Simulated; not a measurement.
# What HF and r²SCAN cost for C2H3ClF2Zn

C2H3ClF2Zn has 9 atoms, and is taken here as neutral and with spin multiplicity 1. A run at the r²SCAN-D4/def2-SVP level (120 basis functions) took 5.1 s, on 2 threads of an AMD EPYC 7R43 (Zen 3). Every run below took under ten seconds.

Neighbour distances include: Zn–Cl 2.59 Å, Zn–F 1.72 Å, Zn–C 2.01 Å, C–Cl 1.80 Å. Single points, run with an electronic-structure code. Hardware for each run: 2 threads of an AMD EPYC 7R43 (Zen 3).

| Method | Basis | Energy (hartree) | HOMO–LUMO gap (eV) | Wall time | Notes |
| --- | --- | --- | --- | --- | --- |
| r²SCAN-D4 | def2-SVP (120 functions) | −2516.53202 | 6.09 | 5.1 s | no search from other starts |
| HF | STO-3G (50 functions) | −2484.46319 | – | 2.6 s |  |

No ratio is drawn from the two times, since the runs differ in settings.

The r²SCAN-D4/def2-SVP run was launched with `dft run input.yaml --threads 2 --pin off --max-ram 4350MiB --events-out events.jsonl --progress --plain --runs-dir runs`.

Each time is the wall time of a single run on a shared host, where other jobs can slow it. The times of the program are those of a development build of December 2026. Unless noted, its times include a search for a lower state from other starts. The results hold for the settings shown, and need not be converged.
